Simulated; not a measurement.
CH5NOS: results and run times by method

CH5NOS (SMILES NCOS) has 9 atoms, and is taken here as neutral and with spin multiplicity 1. A geometry optimisation at the PBE0-D4/cc-pVDZ level (85 basis functions) finished in 7.1 s, on 2 threads of an Intel Xeon 6975P-C (Granite Rapids). Every run below took under a minute.

Neighbour distances at the start include: S–O 1.65 Å, C–O 1.44 Å, C–N 1.42 Å, S–H 1.35 Å. Geometry optimisations, run with an electronic-structure code.

Method   Basis                    Energy (hartree)  Dipole (D)  Wall time  Hardware
HF       def2-SVP (85 functions)  −567.32028        0.98        13 s       1 thread, Arm Neoverse N1
PBE0-D4  cc-pVDZ (85 functions)   −568.92487        0.91        7.1 s      2 threads, Intel Xeon 6975P-C (Granite Rapids)

No ratio is drawn from the two times, since the runs differ in hardware and settings.

The PBE0-D4/cc-pVDZ run was launched with:
    dft run input.yaml --threads 2 --pin off --max-ram 3072MiB --backend cpu --events-out ev --progress --plain --runs-dir out

Times are wall-clock times, each measured once on a shared host, where other jobs can slow it. The times of the program are those of a development build of December 2026. Unless noted, its times include a search for a lower state from other starts. Results belong to these settings; their convergence is not shown here.
